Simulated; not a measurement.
# The cost of calculations on C2H5LiSi

C2H5LiSi has 9 atoms, and is taken here as neutral and with spin multiplicity 1. A run at the CCSD(T)/def2-TZVPP level (193 basis functions) finished in 46 s, on 2 threads of an Arm Neoverse V2.

Neighbour distances include: Si–C 1.93 Å, Li–Si 2.39 Å, C–C 1.35 Å, Li–C 2.12 to 2.33 Å. Single points, computed with an electronic-structure code. Settings: def2-TZVPP (193 functions). Each one ran with 2 threads of an Arm Neoverse V2.
- PBE-D4: 2.3 s; energy −375.95681 hartree
- r²SCAN-D4: 4.8 s; energy −376.15408 hartree
- B3LYP-D4: 2.8 s; energy −376.28016 hartree
- PBE0-D4: 2.9 s; energy −375.99776 hartree, HOMO–LUMO gap 4.19 eV
- ωB97M-V: 9.5 s; energy −376.16036 hartree
- CCSD(T) (7 frozen orbitals): 46 s; energy −375.59306 hartree, correlation energy −0.57079 hartree

On like hardware and at like settings, r²SCAN-D4 took about 2.1 times as long as PBE-D4, ωB97M-V about 4.2 times and CCSD(T) about 20 times.

The CCSD(T) run was launched with `dft run in.yaml --threads 2 --pin off --events-out ev --progress --plain --max-ram 4352MiB`.

Each time is the wall time of a single run on a shared host, where other jobs can slow it. The program was a development build of December 2026, and later builds may differ in speed. Unless noted, its times include a search for a lower state from other starts. The results hold for the settings shown, and need not be converged.
